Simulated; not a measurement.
The cost of calculations on SiN2H4Cl2

SiN2H4Cl2 has 9 atoms, and is taken here with a charge of +1 and with spin multiplicity 2. A run at the PBE0-D4/def2-TZVP level (197 basis functions) took 4.2 s, on 4 threads of an Arm Neoverse V2, building on an earlier run. Every run below took under ten seconds.

Neighbour distances: Si–Cl 2.09 Å, Si–N 1.72 Å, N–H 1.02 Å. Single points, computed with an electronic-structure code. Settings: def2-TZVP (197 functions); unrestricted; no search from other starts; started from an earlier run. Hardware for each run: 4 threads of an Arm Neoverse V2.

Method     Energy (hartree)  Wall time
PBE-D4     −1321.07924       2.7 s
r²SCAN-D4  −1321.57955       7.0 s
PBE0-D4    −1321.16655       4.2 s

No ratio to PBE-D4 is drawn for r²SCAN-D4 or PBE0-D4, because of a start from an earlier run.

The PBE0-D4 run was launched with:
    dft run in.yaml --threads 4 --pin off --events-out ev --progress --plain --max-ram 3916MiB

Times are wall-clock times, each measured once on a host shared with other jobs, which makes it rough. The times of the program are those of a development build of December 2026. The results hold for the settings shown, and need not be converged.
